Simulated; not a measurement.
# How long does B3LYP take for BSiH3OBrF?

BSiH3OBrF has 8 atoms, and is taken here with a charge of +1 and with spin multiplicity 2. A run at the B3LYP/6-31G* level (105 basis functions) needed 38 s, on 1 thread of an Arm Neoverse V1. Every run below took under a minute.

Neighbour distances include: Si–Br 2.24 Å, B–Si 2.04 Å, B–F 1.33 Å, B–O 1.34 Å. Single points, computed with an electronic-structure code. Settings: unrestricted. Hardware for each run: 1 thread of an Arm Neoverse V1.

| Method | Basis | Energy (hartree) | Wall time |
| --- | --- | --- | --- |
| HF | STO-3G (45 functions) | −3028.15399 | 2.8 s |
| B3LYP | 6-31G* (105 functions) | −3064.86406 | 38 s |

No ratio is drawn from the two times, since the runs differ in settings.

The B3LYP/6-31G* run was launched with `dft run molecule.yaml --threads 1 --pin off --max-ram 2610MiB --events-out events.jsonl --progress --plain --runs-dir runs`.

Times are wall-clock times, each measured once on a host shared with other jobs, which makes it rough. The program was a development build of December 2026, and later builds may differ in speed. Unless noted, its times include a search for a lower state from other starts. Results belong to these settings; their convergence is not shown here.
